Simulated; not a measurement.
# The cost of calculations on C2H7AlF3P

C2H7AlF3P has 14 atoms, and is taken here with a charge of +1 and with spin multiplicity 2. A run at the CCSD(T)/def2-SVP level (141 basis functions) finished in 3.2 min, on 4 threads of an Intel Xeon at 2.5 GHz, building on an earlier run. Every run below took under five minutes.

Neighbour distances include: Al–P 2.42 Å, Al–F 1.67 to 1.68 Å, C–P 1.82 Å, P–H 1.42 Å. Single points, computed with an electronic-structure code. Settings: unrestricted; no search from other starts. Hardware for each run: 4 threads of an Intel Xeon at 2.5 GHz.
- PBE-D4 (def2-TZVP, 271 functions; started from an earlier run): 16 s; energy −963.12786 hartree
- HSE06-D4 (def2-TZVP, 271 functions; started from an earlier run): 28 s; energy −963.14815 hartree
- PBE0-D4 (def2-TZVP, 271 functions): 29 s; energy −963.17854 hartree
- CCSD(T) (def2-SVP, 141 functions; 15 frozen orbitals; started from an earlier run): 3.2 min; energy −961.27699 hartree, correlation energy −1.10335 hartree

No ratio to PBE-D4/def2-TZVP is drawn for HSE06-D4/def2-TZVP, PBE0-D4/def2-TZVP or CCSD(T)/def2-SVP, because of different settings or a start from an earlier run.

The CCSD(T)/def2-SVP run was launched with `dft run in.yaml --threads 4 --pin off --events-out ev --progress --plain --max-ram 4787MiB`.

Times are wall-clock times, each measured once on a shared host, where other jobs can slow it. The times of the program are those of a development build of December 2026. The results hold for the settings shown, and need not be converged.
